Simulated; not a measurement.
# Hf31SnO63 at 3 levels of theory: results, times and hardware

The system is a supercell of composition Hf31SnO63 with a charge of +2 per cell. A run at the HSE06 level (95 atoms, 1×1×1 k mesh) needed 17 s, on one NVIDIA H100 GPU and 4 threads of an AMD EPYC 7R13 (Zen 3). Every run below took under a minute.

Cell: 95 atoms, edges of 10.323, 10.425 and 10.705 Å, angles of 90°, 99.7° and 90°, 11.96 Å³ per atom. Single points with forces, run with an electronic-structure code. Settings: no spin polarisation. Hardware for each run: one NVIDIA H100 GPU and 4 threads of an AMD EPYC 7R13 (Zen 3).

| Method | Basis | k mesh | Gap (eV) | Largest force (eV/Å) | Wall time |
| --- | --- | --- | --- | --- | --- |
| PBE | PAW (an earlier set), 420 eV | 1×1×1 shifted | 3.63 | 0.033 | 3.1 s |
| r²SCAN | PAW (an earlier set), 500 eV | 1×1×1 | 3.84 | 0.226 | 3.0 s |
| HSE06 | PAW (an earlier set), 420 eV | 1×1×1 | 4.87 | 0.364 | 17 s |

No ratio to PBE is drawn for r²SCAN or HSE06, since the runs differ in settings.

Each time is the wall time of a single run on a shared host, where other jobs can slow it. Other jobs may have used the GPU too. The program was a development build of December 2026, and later builds may differ in speed. Gaps lie between the cell's highest filled and lowest empty level on the k mesh. The results hold for the settings shown, and need not be converged.
